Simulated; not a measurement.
# Timings for CH4FGaO: HF and r²SCAN

CH4FGaO has 8 atoms, and is taken here with a charge of +1 and with spin multiplicity 2. A run at the r²SCAN-D4/def2-SVP level (94 basis functions) needed 3.6 s, on 2 threads of an Intel Xeon Platinum 8488C (Sapphire Rapids). Every run below took under ten seconds.

Neighbour distances: C–F 1.38 Å, C–O 1.40 Å, O–H 0.97 Å, C–H 1.10 Å. No bond of normal length joins CH3FO, Ga and H, which come within 1.97 Å. Single points, computed with an electronic-structure code. Settings: unrestricted. Each one ran with 2 threads of an Intel Xeon Platinum 8488C (Sapphire Rapids).
- r²SCAN-D4 (def2-SVP, 94 functions; no search from other starts): 3.6 s; energy −2139.58501 hartree
- HF (STO-3G, 37 functions): 6.0 s; energy −2112.31405 hartree

No ratio is drawn from the two times, since the runs differ in settings. ⟨S²⟩ of the unrestricted determinant reaches 1.26, against 0.75 for a pure spin state.

The r²SCAN-D4/def2-SVP run was launched with `dft run input.yaml --threads 2 --pin off --max-ram 4350MiB --events-out events.jsonl --progress --plain --runs-dir runs`.

Times are wall-clock times, each measured once on a shared host, where other jobs can slow it. The program was a development build of December 2026, and later builds may differ in speed. Unless noted, its times include a search for a lower state from other starts. Results belong to these settings; their convergence is not shown here.
